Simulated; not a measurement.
# What r²SCAN and CCSD(T) cost for In2H4F2

In2H4F2 has 8 atoms, and is taken here as neutral and with spin multiplicity 1. A run at the CCSD(T)/def2-SVP level (100 basis functions) finished in 8.1 s, on 2 threads of an AMD EPYC 9R45 (Zen 5). Every run below took under ten seconds.

Neighbour distances: In–In 3.40 Å, In–F 2.22 to 2.38 Å, In–H 1.72 to 1.84 Å, F–H 0.98 Å. No bond of normal length joins In2H3F and HF, which come within 1.45 Å. Single points, computed with an electronic-structure code. Settings: core potential. Each one ran with 2 threads of an AMD EPYC 9R45 (Zen 5).
- MP2 (def2-TZVPP, 218 functions; 10 frozen orbitals): 3.6 s; energy −580.88794 hartree, correlation energy −1.11962 hartree
- CCSD(T) (def2-SVP, 100 functions; 10 frozen orbitals): 8.1 s; energy −580.12990 hartree, correlation energy −0.62392 hartree

No cost ratio is given, since the runs differ in settings.

Another geometry was used too. Neighbour distances: In–In 3.21 Å, In–F 2.36 to 2.47 Å, In–H 1.69 to 1.75 Å, F–H 0.99 Å. No bond of normal length joins In2H3F and HF, which come within 1.50 Å. Single point, run with an electronic-structure code. Settings: def2-SVP (100 functions); no search from other starts; core potential. r²SCAN-D4 took 0.84 s on 2 threads of an AMD EPYC 9R45 (Zen 5). Result: energy −582.29516 hartree, HOMO–LUMO gap 4.62 eV.

The CCSD(T)/def2-SVP run was launched with `dft run input.yaml --threads 2 --pin off --max-ram 5220MiB --events-out events.jsonl --progress --plain --runs-dir runs`.

Times are wall-clock times, each measured once on a host shared with other jobs, which makes it rough. The program was a development build of December 2026, and later builds may differ in speed. Unless noted, its times include a search for a lower state from other starts. Results belong to these settings; their convergence is not shown here.
